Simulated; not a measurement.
# What r²SCAN and CCSD(T) cost for C6H7FO

C6H7FO (SMILES CC=C(F)C=CC=O) has 15 atoms, and is taken here as neutral and with spin multiplicity 1. A run at the CCSD(T)/def2-SVP level (147 basis functions) finished in 86 s, on 2 threads of an Arm Neoverse V1.

Neighbour distances: C–F 1.34 Å, C–O 1.21 Å, C–C 1.34 to 1.49 Å, C–H 1.09 to 1.12 Å. Single points, run with an electronic-structure code. Hardware for each run: 2 threads of an Arm Neoverse V1.

| Method | Basis | Energy (hartree) | Correlation energy (hartree) | Wall time | Notes |
| --- | --- | --- | --- | --- | --- |
| MP2 | def2-TZVPP (346 functions) | −407.13678 | −1.43512 | 23 s | 8 frozen orbitals |
| CCSD(T) | def2-SVP (147 functions) | −406.48151 | −1.25310 | 86 s | 8 frozen orbitals |

No ratio is drawn from the two times, since the runs differ in settings.

Another geometry was used too. Neighbour distances: C–F 1.35 Å, C–O 1.21 Å, C–C 1.34 to 1.48 Å, C–H 1.08 to 1.11 Å. Single point, run with an electronic-structure code. Settings: def2-SVP (147 functions); no search from other starts. r²SCAN-D4 took 3.6 s on 2 threads of an Arm Neoverse V1. Result: energy −407.35149 hartree, HOMO–LUMO gap 2.96 eV.

The CCSD(T)/def2-SVP run was launched with `dft run input.yaml --threads 2 --pin off --max-ram 5220MiB --events-out events.jsonl --progress --plain --runs-dir runs`.

Each time is the wall time of a single run on a host shared with other jobs, which makes it rough. The times of the program are those of a development build of December 2026. Unless noted, its times include a search for a lower state from other starts. Results belong to these settings; their convergence is not shown here.
